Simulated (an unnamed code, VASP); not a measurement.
PbSn2P4: PBEsol and r²SCAN

The system is a crystal of composition PbSn2P4. A relaxation of cell and atoms at the r²SCAN+rVV10 level (7 atoms, 6×6×6 k mesh) needed 92 min in VASP, with 1 MPI rank on an Intel Xeon.

Starting cell: 7 atoms, space group I4/mmm, edges of 5.897 Å, angles of 114.1°, 114.1° and 100.6°, 22.16 Å³ per atom. Relaxation of cell and atoms, computed with VASP 6.6.1. Settings: plane waves to 550 eV with PAW (P, Pb_d, Sn_d); a 6×6×6 k mesh; no spin polarisation. r²SCAN+rVV10 took 92 min with 1 MPI rank on an Intel Xeon. Result: relaxed volume 22.84 Å³/atom, no gap.

The time of r²SCAN+rVV10 includes a first relaxation with PBE, which took 16 min.

Starting cell: 7 atoms, edges of 5.907, 5.840 and 5.842 Å, angles of 114.2°, 114.5° and 100.1°, 21.73 Å³ per atom. Relaxation of cell and atoms, run with the unnamed code. Further output: fields on a grid. Settings: plane waves to 420 eV with PAW; a 4×4×4 k mesh; no spin polarisation; PBEsol. Result: relaxed volume 22.34 Å³/atom, no gap.

Each step of the r²SCAN+rVV10 run was launched with:
    mpirun -np 1 vasp_std > vasp.out

Times are wall-clock times, each measured once on a shared host, where other jobs can slow it. The unnamed code was a development build of December 2026. Results belong to these settings; their convergence is not shown here.
